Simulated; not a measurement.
# C4H6Br4N2V at 5 levels of theory: results, times and hardware

C4H6Br4N2V has 17 atoms, and is taken here as neutral and with spin multiplicity 2. A run at the RPA@PBE/def2-TZVP level (459 basis functions) needed 33 s, on one NVIDIA H100 GPU and 2 threads of an AMD EPYC 7R13 (Zen 3), building on an earlier run. Every run below took under a minute.

Neighbour distances include: V–Br 2.43 Å, V–N 2.05 Å, C–N 1.17 Å, C–C 1.45 Å. Single points, computed with an electronic-structure code. Settings: def2-TZVP (459 functions); unrestricted; no search from other starts; started from an earlier run. Each run used one NVIDIA H100 GPU and 2 threads of an AMD EPYC 7R13 (Zen 3).
- PBE-D4 (density fitting; also forces): 27 s; energy −11504.41034 hartree, dipole 0.03 D
- r²SCAN-D4 (density fitting): 18 s; energy −11506.25188 hartree
- PBE0-D4 (density fitting): 22 s; energy −11504.75205 hartree
- MP2 (47 frozen orbitals): 37 s; energy −11499.21249 hartree, correlation energy −2.56729 hartree
- RPA@PBE (47 frozen orbitals): 33 s; energy −11500.36890 hartree, correlation energy −3.97336 hartree

No ratio to PBE-D4 is drawn for the higher levels, since the runs differ in settings. ⟨S²⟩ of the unrestricted determinant reaches 0.98, against 0.75 for a pure spin state. A busy host probably lengthened these runs.

The RPA@PBE run was launched with `dft run in.yaml --threads 2 --pin off --events-out ev --progress --plain --max-ram 32768MiB --backend cuda --devices 0, --max-vram 18GiB`.

Times are wall-clock times, each measured once on a shared host, where other jobs can slow it. Other jobs may have used the GPU too. The program was a development build of December 2026, and later builds may differ in speed. Results belong to these settings; their convergence is not shown here.
